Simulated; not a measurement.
# What r²SCAN and CCSD(T) cost for C3H8AlGa

C3H8AlGa has 13 atoms, and is taken here as neutral and with spin multiplicity 1. A run at the CCSD(T)/def2-SVP level (132 basis functions) finished in 24 s, on 2 threads of an Arm Neoverse V1. Every run below took under a minute.

Neighbour distances include: Ga–Al 2.54 Å, Al–C 2.02 Å, C–C 1.36 to 1.49 Å, Al–H 1.59 to 1.69 Å. Single points, run with an electronic-structure code. Hardware for each run: 2 threads of an Arm Neoverse V1.

| Method | Basis | Energy (hartree) | Correlation energy (hartree) | Wall time | Notes |
| --- | --- | --- | --- | --- | --- |
| MP2 | def2-TZVPP (295 functions) | −2284.25843 | −0.81860 | 13 s | 17 frozen orbitals |
| CCSD(T) | def2-SVP (132 functions) | −2283.75345 | −0.77658 | 24 s | 17 frozen orbitals |

No ratio is drawn from the two times, since the runs differ in settings.

Another geometry was used too. Neighbour distances include: Ga–Al 2.66 Å, Al–C 2.08 Å, C–C 1.34 to 1.49 Å, Al–H 1.55 to 1.67 Å. Single point, run with an electronic-structure code. Settings: def2-SVP (132 functions); no search from other starts. r²SCAN-D4 took 3.6 s on 2 threads of an Arm Neoverse V1. Result: energy −2285.84991 hartree.

The CCSD(T)/def2-SVP run was launched with `dft run input.yaml --threads 2 --pin off --max-ram 4350MiB --events-out events.jsonl --progress --plain --runs-dir runs`.

Times are wall-clock times, each measured once on a host shared with other jobs, which makes it rough. The times of the program are those of a development build of December 2026. Unless noted, its times include a search for a lower state from other starts. Results belong to these settings; their convergence is not shown here.
